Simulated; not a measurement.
Timings for CH4AlNO: CAM-B3LYP and HSE06

CH4AlNO has 8 atoms, and is taken here with a charge of +1 and with spin multiplicity 2. A run at the HSE06-D3(BJ)/def2-TZVPD level (193 basis functions) finished in 8.5 s, on 2 threads of an Arm Neoverse V2. Every run below took under ten seconds.

Neighbour distances include: Al–O 1.70 Å, Al–C 1.97 Å, C–N 1.28 Å, Al–H 1.58 Å. Single points with forces, computed with an electronic-structure code. Each run used 2 threads of an Arm Neoverse V2.

Method        Basis                       Energy (hartree)  Wall time  Notes
CAM-B3LYP-D4  pcseg-2 (180 functions)     −412.62551        5.5 s      unrestricted
HSE06-D3(BJ)  def2-TZVPD (193 functions)  −412.36017        8.5 s      restricted open-shell

No cost ratio is given, since the runs differ in settings.

The HSE06-D3(BJ)/def2-TZVPD run was launched with:
    dft run in.yaml --threads 2 --pin off --events-out ev --progress --plain --max-ram 4352MiB

Each time is the wall time of a single run on a shared host, where other jobs can slow it. The program was a development build of December 2026, and later builds may differ in speed. Unless noted, its times include a search for a lower state from other starts. The results hold for the settings shown, and need not be converged.
